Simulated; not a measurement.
How long does PBE0 take for C2H2NNa?

C2H2NNa has 6 atoms, and is taken here as neutral and with spin multiplicity 3, which need not be its ground state. A run at the PBE0/def2-TZVPD level (164 basis functions) finished in 10 s, on 1 thread of an Arm Neoverse V1. Every run below took under a minute.

Neighbour distances include: Na–N 2.53 Å, Na–C 2.32 to 2.48 Å, C–N 1.18 Å, C–C 1.40 Å. Single point, computed with an electronic-structure code. Settings: def2-TZVPD (164 functions); unrestricted. PBE0 took 10 s on 1 thread of an Arm Neoverse V1. Result: energy −294.12857 hartree.

Another geometry was used too. Neighbour distances include: Na–N 2.19 Å, Na–C 2.20 to 2.62 Å, C–N 1.17 Å, C–C 1.37 Å. Single point, computed with an electronic-structure code. Settings: def2-SVP (67 functions); unrestricted; no search from other starts. r²SCAN-D4 took 4.5 s on 1 thread of an Arm Neoverse V1. Result: energy −294.06634 hartree.

The PBE0/def2-TZVPD run was launched with:
    dft run input.yaml --threads 1 --pin off --max-ram 2610MiB --events-out events.jsonl --progress --plain --runs-dir runs

Times are wall-clock times, each measured once on a shared host, where other jobs can slow it. The program was a development build of December 2026, and later builds may differ in speed. Unless noted, its times include a search for a lower state from other starts. The results hold for the settings shown, and need not be converged.
